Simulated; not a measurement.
# Timings for C3H8FO: HF and r²SCAN

C3H8FO (SMILES CC(F)C[OH2+]) has 13 atoms, and is taken here with a charge of +1 and with spin multiplicity 1. A run at the r²SCAN-D4/def2-SVP level (110 basis functions) needed 1.9 s, on 2 threads of an Arm Neoverse V1.

Neighbour distances include: C–F 1.39 Å, C–O 1.47 Å, C–C 1.51 to 1.53 Å, O–H 0.98 to 1.00 Å. Single points, computed with an electronic-structure code. Each run used 2 threads of an Arm Neoverse V1.
- r²SCAN-D4 (def2-SVP, 110 functions; no search from other starts): 1.9 s; energy −293.51898 hartree
- HF (STO-3G, 33 functions): 0.14 s; energy −288.54891 hartree

No ratio is drawn from the two times, since the runs differ in settings.

The r²SCAN-D4/def2-SVP run was launched with `dft run input.yaml --threads 2 --pin off --max-ram 4350MiB --events-out events.jsonl --progress --plain --runs-dir runs`.

Each time is the wall time of a single run on a host shared with other jobs, which makes it rough. The program was a development build of December 2026, and later builds may differ in speed. Unless noted, its times include a search for a lower state from other starts. Results belong to these settings; their convergence is not shown here.
